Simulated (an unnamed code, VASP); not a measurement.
# Sn2O2: results and run times by method

The system is a slab of composition Sn2O2. A run at the HSE06 level (4 atoms, 6×6×1 k mesh) took 2.6 min in the unnamed code, on one NVIDIA H100 GPU and 2 threads of an AMD EPYC 7R13 (Zen 3).

Cell: 4 atoms, edges of 3.787, 3.759 and 27.705 Å, angles of 90°. Single points with forces, stress and bands on a path, computed with the unnamed code. Settings: no spin polarisation.

| Method | Basis | k mesh | Gap (eV) | Largest force (eV/Å) | Wall time | Hardware |
| --- | --- | --- | --- | --- | --- | --- |
| PBE | PAW, 420 eV | 8×8×1 | 3.08 | 0.540 | 9.6 s | 2 threads, AMD EPYC 7R13 (Zen 3) |
| r²SCAN | PAW, 500 eV | 8×8×1 | 3.44 | 0.003 | 18 s | 2 threads, AMD EPYC 7R13 (Zen 3) |
| HF | PAW, 420 eV | 6×6×1 | 9.12 | 0.561 | 2.8 min | 1 × NVIDIA H100 + 2 threads, AMD EPYC 7R13 (Zen 3) |
| HSE06 | PAW, 420 eV | 6×6×1 | 4.06 | 0.112 | 2.6 min | 1 × NVIDIA H100 + 2 threads, AMD EPYC 7R13 (Zen 3) |
| PBE0 | PAW, 420 eV | 6×6×1 | 4.79 | 0.118 | 2.7 min | 1 × NVIDIA H100 + 2 threads, AMD EPYC 7R13 (Zen 3) |

No ratio to PBE is drawn for r²SCAN, HSE06 or PBE0, since the runs differ in hardware or settings.

The starting cell is the same as above. Relaxation of the atoms and part of the cell, run with the unnamed code. Further output: fields on a grid. Settings: plane waves to 420 eV with PAW; a 4×4×1 k mesh; no spin polarisation. HSE06 took 85 s on one NVIDIA H100 GPU and 2 threads of an AMD EPYC 7R13 (Zen 3). Result: gap 4.07 eV.

Another structure of this composition, at the start: 4 atoms, edges of 4.051, 3.652 and 27.705 Å, angles of 90°. Relaxations of the atoms and part of the cell, computed with the unnamed code. Settings: a 6×6×1 k mesh; no spin polarisation. Hardware for each run: one NVIDIA H100 GPU and 2 threads of an AMD EPYC 7R13 (Zen 3).

| Method | Basis | Gap (eV) | Wall time | Notes |
| --- | --- | --- | --- | --- |
| PBEsol | PAW, 420 eV | 2.84 | 92 s | also fields on a grid |
| r²SCAN | PAW, 500 eV | 3.50 | 86 s |  |

No ratio is drawn from the two times, since the runs differ in settings.

Another structure of this composition: 4 atoms, edges of 3.821, 3.821 and 30.635 Å, angles of 90°. Single points with forces and stress, run with VASP 6.6.1. Settings: plane waves to 520 eV with PAW (O, Sn_d); a 6×6×1 k mesh; no spin polarisation.

| Method | Gap (eV) | Largest force (eV/Å) | Notes |
| --- | --- | --- | --- |
| PBE-D3(BJ) | 3.09 | 0.086 | also fields on a grid |
| r²SCAN | 3.45 | 0.351 | also fields on a grid |
| HSE06-D3(BJ) | 4.01 | 0.538 |  |

The gap is 0.92 eV wider with HSE06-D3(BJ) than with PBE-D3(BJ).

Each step of the HSE06-D3(BJ) run was launched with `mpirun -np 4 vasp_std > vasp.out`.

Times are wall-clock times, each measured once on a shared host, where other jobs can slow it. Other jobs may have used the GPU too. The times of the unnamed code are those of a development build of December 2026. Gaps lie between the cell's highest filled and lowest empty level on the k mesh. Results belong to these settings; their convergence is not shown here.
